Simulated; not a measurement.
How long does PBE0 take for Pb2S5?

Pb2S5 has 7 atoms, and is taken here as neutral and with spin multiplicity 1. A run at the PBE0-D4/def2-TZVPD level (342 basis functions) finished in 64 s, on 4 threads of an AMD EPYC 7571. Every run below took under five minutes.

Neighbour distances: Pb–S 2.58 to 2.73 Å, S–S 2.06 Å. Single points, run with an electronic-structure code. Settings: def2-TZVPD (342 functions); no search from other starts; core potential. Hardware for each run: 4 threads of an AMD EPYC 7571.

Method   Energy (hartree)  HOMO–LUMO gap (eV)  Wall time  Notes
PBE-D4   −2376.21732       0.29                21 s       started from an earlier run
PBE0-D4  −2376.26733       1.57                64 s

No cost ratio is given, since the runs differ in settings.

The PBE0-D4 run was launched with:
    dft run in.yaml --threads 4 --pin off --events-out ev --progress --plain --max-ram 4787MiB

Each time is the wall time of a single run on a host shared with other jobs, which makes it rough. The times of the program are those of a development build of December 2026. The results hold for the settings shown, and need not be converged.
